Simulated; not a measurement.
# What PBE and MP2 cost for C21H15CoO6

C21H15CoO6 has 43 atoms, and is taken here as neutral and with spin multiplicity 3, which need not be its ground state. A run at the MP2/def2-SVP level (484 basis functions) finished in 14 s, on one NVIDIA H100 GPU and 4 threads of an AMD EPYC 7R13 (Zen 3), building on an earlier run.

Neighbour distances: Co–O 1.88 to 2.00 Å, C–O 1.27 to 1.29 Å, C–C 1.39 to 1.49 Å, C–H 1.09 to 1.10 Å. Single points, run with an electronic-structure code. Settings: unrestricted; no search from other starts; started from an earlier run. Hardware for each run: one NVIDIA H100 GPU and 4 threads of an AMD EPYC 7R13 (Zen 3).

| Method | Basis | Energy (hartree) | Correlation energy (hartree) | Wall time | Notes |
| --- | --- | --- | --- | --- | --- |
| PBE-D4 | def2-TZVP (972 functions) | −2642.28963 | – | 13 s | density fitting |
| r²SCAN-D4 | def2-TZVP (972 functions) | −2643.28129 | – | 18 s | density fitting |
| CAM-B3LYP-D4 | def2-TZVP (972 functions) | −2643.42746 | – | 33 s | density fitting |
| PBE0-D4 | def2-TZVP (972 functions) | −2642.27491 | – | 22 s | density fitting |
| ωB97M-V | def2-TZVP (972 functions) | −2643.38852 | – | 64 s | density fitting |
| MP2 | def2-SVP (484 functions) | −2637.36737 | −3.99450 | 14 s | 32 frozen orbitals |

No ratio to PBE-D4/def2-TZVP is drawn for the higher levels, because of different settings or a start from an earlier run. ⟨S²⟩ of the unrestricted determinant reaches 4.60, against 2.00 for a pure spin state. A busy host probably lengthened the run of MP2/def2-SVP.

The MP2/def2-SVP run was launched with `dft run in.yaml --threads 4 --pin off --events-out ev --progress --plain --max-ram 46080MiB --backend cuda --devices 0, --max-vram 37GiB`.

Each time is the wall time of a single run on a host shared with other jobs, which makes it rough. Other jobs may have used the GPU too. The times of the program are those of a development build of December 2026. Results belong to these settings; their convergence is not shown here.
